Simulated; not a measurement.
# How long does r²SCAN take for C5H6BN?

C5H6BN (SMILES BC(=C)C(=C)C#N) has 13 atoms, and is taken here as neutral and with spin multiplicity 1. A run at the r²SCAN-D4/def2-SVP level (128 basis functions) finished in 1.2 s, on 2 threads of an Intel Xeon 6975P-C (Granite Rapids). Every run below took under ten seconds.

Neighbour distances include: C–N 1.15 Å, C–C 1.33 to 1.48 Å, B–C 1.55 Å, C–H 1.08 Å. Single points, run with an electronic-structure code. Hardware for each run: 2 threads of an Intel Xeon 6975P-C (Granite Rapids).

| Method | Basis | Energy (hartree) | HOMO–LUMO gap (eV) | Wall time | Notes |
| --- | --- | --- | --- | --- | --- |
| r²SCAN-D4 | def2-SVP (128 functions) | −273.27858 | 3.70 | 1.2 s | no search from other starts |
| HF | STO-3G (41 functions) | −268.51447 | – | 0.16 s |  |

No cost ratio is given, since the runs differ in settings.

The r²SCAN-D4/def2-SVP run was launched with `dft run input.yaml --threads 2 --pin off --max-ram 5220MiB --events-out events.jsonl --progress --plain --runs-dir runs`.

Times are wall-clock times, each measured once on a shared host, where other jobs can slow it. The times of the program are those of a development build of December 2026. Unless noted, its times include a search for a lower state from other starts. Results belong to these settings; their convergence is not shown here.
